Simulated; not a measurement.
Timings for C8H15IN2: PBE, PBE0 and more

C8H15IN2 has 26 atoms, and is taken here with a charge of −1 and with spin multiplicity 2. A run at the PBE0-D4/def2-TZVP level (450 basis functions) finished in 57 s, on 4 threads of an Arm Neoverse V2. Every run below took under five minutes.

Neighbour distances: C–N 1.36 to 1.46 Å, C–C 1.37 to 1.53 Å, C–H 1.09 to 1.12 Å. No bond of normal length joins C8H15N2 and I, which come within 2.90 Å. Single points, run with an electronic-structure code. Settings: def2-TZVP (450 functions); unrestricted; no search from other starts; core potential. Each one ran with 4 threads of an Arm Neoverse V2.

Method      Energy (hartree)  Wall time  Notes
PBE-D4      −720.68792        22 s       started from an earlier run
PBE0-D4     −720.75766        57 s
r²SCAN0-D4  −721.03260        75 s       started from an earlier run

No ratio to PBE-D4 is drawn for PBE0-D4 or r²SCAN0-D4, because of different settings or a start from an earlier run. The highest filled level lies above zero in at least one run, where the extra charge is then held only by the finite basis.

The PBE0-D4 run was launched with:
    dft run in.yaml --threads 4 --pin off --events-out ev --progress --plain --max-ram 6963MiB

Each time is the wall time of a single run on a host shared with other jobs, which makes it rough. The program was a development build of December 2026, and later builds may differ in speed. The results hold for the settings shown, and need not be converged.
